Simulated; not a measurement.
Timings for CH5OS: PBE, CCSD(T) and more

CH5OS has 8 atoms, and is taken here with a charge of +1 and with spin multiplicity 1. A run at the CCSD(T)/def2-TZVPP level (174 basis functions) took 26 s, on 2 threads of an Arm Neoverse V1. Every run below took under a minute.

Neighbour distances: C–S 1.61 Å, S–H 1.44 Å, O–H 0.96 Å, C–H 1.09 Å. No bond of normal length joins H2O and CH3S, which come within 1.53 Å. Single points, run with an electronic-structure code. Settings: def2-TZVPP (174 functions). Each one ran with 2 threads of an Arm Neoverse V1.

Method     Energy (hartree)  Correlation energy (hartree)  HOMO–LUMO gap (eV)  Wall time  Notes
PBE-D4     −513.98392        –                             –                   1.4 s
r²SCAN-D4  −514.19456        –                             –                   2.7 s
B3LYP-D4   −514.31538        –                             –                   2.0 s
PBE0-D4    −514.01690        –                             5.84                1.9 s
ωB97M-V    −514.20840        –                             –                   6.0 s
CCSD(T)    −513.59922        −0.65550                      –                   26 s       7 frozen orbitals

With matching settings and hardware, r²SCAN-D4 took about 2.0 times as long as PBE-D4, ωB97M-V about 4.5 times and CCSD(T) about 19 times.

The CCSD(T) run was launched with:
    dft run in.yaml --threads 2 --pin off --events-out ev --progress --plain --max-ram 4352MiB

Times are wall-clock times, each measured once on a host shared with other jobs, which makes it rough. The program was a development build of December 2026, and later builds may differ in speed. Unless noted, its times include a search for a lower state from other starts. The results hold for the settings shown, and need not be converged.
